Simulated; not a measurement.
# The cost of calculations on In36HSe36

The system is a supercell of composition In36HSe36 with a charge of −1 per cell. A run at the HSE06 level (73 atoms, 1×1×1 shifted k mesh) took 74 s, on one NVIDIA H100 GPU and 5 threads of an AMD EPYC 7R13 (Zen 3), building on an earlier run. Every run below took under five minutes.

Cell: 73 atoms, edges of 11.921, 11.921 and 16.895 Å, angles of 76.4°, 76.4° and 60°, 27.41 Å³ per atom. Single points with forces, run with an electronic-structure code. Settings: no spin polarisation. Hardware for each run: one NVIDIA H100 GPU and 5 threads of an AMD EPYC 7R13 (Zen 3).
- PBEsol (plane waves to 420 eV with PAW (an earlier set); 2×2×2 shifted mesh; started from an earlier run; also populations and analysis of states): 43 s; gap 0.66 eV, largest force 0.170 eV/Å
- r²SCAN (plane waves to 500 eV with PAW (an earlier set); 2×2×2 shifted mesh): 27 s; gap 0.90 eV, largest force 0.378 eV/Å
- HSE06 (plane waves to 420 eV with PAW (an earlier set); 1×1×1 shifted mesh; started from an earlier run; also populations and analysis of states): 74 s; gap 1.25 eV, largest force 0.439 eV/Å

No ratio to PBEsol is drawn for r²SCAN or HSE06, since the runs differ in settings.

Times are wall-clock times, each measured once on a host shared with other jobs, which makes it rough. Other jobs may have used the GPU too. The times of the program are those of a development build of December 2026. Gaps lie between the cell's highest filled and lowest empty level on the k mesh. The results hold for the settings shown, and need not be converged.
